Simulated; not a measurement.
How long does HSE06 take for C5H10Br2?

C5H10Br2 (SMILES CC(Br)C(C)(C)Br) has 17 atoms, and is taken here as neutral and with spin multiplicity 3, which need not be its ground state. A run at the HSE06-D4/cc-pVTZ-DK level (376 basis functions) finished in 27 s, on one NVIDIA H100 GPU and 4 threads of an AMD EPYC 7R13 (Zen 3). Every run below took under five minutes.

Neighbour distances: C–Br 2.01 to 2.04 Å, C–C 1.52 to 1.53 Å, C–H 1.09 Å. Single point with forces, computed with an electronic-structure code. Settings: def2-TZVP (311 functions); unrestricted. B3LYP-D4 took 2.3 min on 4 threads of an Arm Neoverse V1. Result: energy −5344.86283 hartree, dipole 0.52 D.

Another geometry was used too. Neighbour distances: C–Br 1.96 to 1.98 Å, C–C 1.46 to 1.69 Å, C–H 0.91 to 1.25 Å. No bond of normal length joins C5H9Br2 and H, which come within 1.37 Å. The geometry need not be a minimum. Single point with forces, computed with an electronic-structure code. Settings: cc-pVTZ-DK (376 functions); unrestricted. HSE06-D4 took 27 s on one NVIDIA H100 GPU and 4 threads of an AMD EPYC 7R13 (Zen 3). Result: energy −5408.08627 hartree, dipole 1.31 D.

The HSE06-D4/cc-pVTZ-DK run was launched with:
    dft run in.yaml --threads 4 --pin off --events-out ev --progress --plain --max-ram 63488MiB --backend cuda --devices 0, --max-vram 37GiB

Times are wall-clock times, each measured once on a shared host, where other jobs can slow it. Other jobs may have used the GPU too. The times of the program are those of a development build of December 2026. Unless noted, its times include a search for a lower state from other starts. Results belong to these settings; their convergence is not shown here.
